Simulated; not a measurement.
# How long does CCSD(T) take for PbBr2?

PbBr2 has 3 atoms, and is taken here as neutral and with spin multiplicity 1. A run at the CCSD(T)/def2-TZVPP level (146 basis functions) finished in 8.0 s, on 4 threads of an AMD EPYC 7B13 (Zen 3), building on an earlier run. Every run below took under ten seconds.

Neighbour distances: Pb–Br 2.63 Å. Single points, computed with an electronic-structure code. Settings: no search from other starts; core potential; started from an earlier run. Each run used 4 threads of an AMD EPYC 7B13 (Zen 3).

| Method | Basis | Energy (hartree) | Correlation energy (hartree) | HOMO–LUMO gap (eV) | Dipole (D) | Wall time | Notes |
| --- | --- | --- | --- | --- | --- | --- | --- |
| PBE-D4 | def2-TZVP (146 functions) | −5340.57886 | – | 2.82 | – | 1.0 s |  |
| revPBE-D4 | def2-TZVP (146 functions) | −5340.96017 | – | 2.86 | – | 0.95 s |  |
| r²SCAN-D4 | def2-TZVP (146 functions) | −5341.37631 | – | 3.22 | 4.28 | 2.4 s | also forces |
| B3LYP-D4 | def2-TZVP (146 functions) | −5341.44603 | – | 4.09 | – | 1.7 s |  |
| PBE0-D4 | def2-TZVP (146 functions) | −5340.72105 | – | 4.55 | – | 1.7 s |  |
| ωB97M-V | def2-TZVP (146 functions) | −5340.94933 | – | 8.21 | – | 4.4 s |  |
| MP2 | def2-TZVP (146 functions) | −5337.73248 | −0.93428 | – | – | 1.9 s | 22 frozen orbitals |
| RPA@PBE | def2-TZVP (146 functions) | −5338.03210 | −1.28711 | – | – | 2.2 s | 22 frozen orbitals |
| CCSD(T) | def2-TZVPP (146 functions) | −5337.73926 | −0.94106 | – | – | 8.0 s | 22 frozen orbitals |

No ratio to PBE-D4/def2-TZVP is drawn for the higher levels, because of different settings or a start from an earlier run.

The CCSD(T)/def2-TZVPP run was launched with `dft run in.yaml --threads 4 --pin off --events-out ev --progress --plain --max-ram 3916MiB`.

Each time is the wall time of a single run on a host shared with other jobs, which makes it rough. The program was a development build of December 2026, and later builds may differ in speed. Results belong to these settings; their convergence is not shown here.
